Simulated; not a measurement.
# Timings for C5H11: HF and r²SCAN

C5H11 (SMILES C[CH+]C(C)C) has 16 atoms, and is taken here with a charge of +1 and with spin multiplicity 1. A run at the r²SCAN-D4/def2-SVP level (125 basis functions) finished in 2.6 s, on 2 threads of an Arm Neoverse V1. Every run below took under ten seconds.

Neighbour distances: C–C 1.43 to 1.53 Å, C–H 1.09 to 1.13 Å. Single points, run with an electronic-structure code. Each run used 2 threads of an Arm Neoverse V1.
- r²SCAN-D4 (def2-SVP, 125 functions; no search from other starts): 2.6 s; energy −196.56797 hartree
- HF (STO-3G, 36 functions): 0.20 s; energy −193.18492 hartree

No cost ratio is given, since the runs differ in settings.

The r²SCAN-D4/def2-SVP run was launched with `dft run input.yaml --threads 2 --pin off --max-ram 4350MiB --events-out events.jsonl --progress --plain --runs-dir runs`.

Each time is the wall time of a single run on a host shared with other jobs, which makes it rough. The program was a development build of December 2026, and later builds may differ in speed. Unless noted, its times include a search for a lower state from other starts. The results hold for the settings shown, and need not be converged.
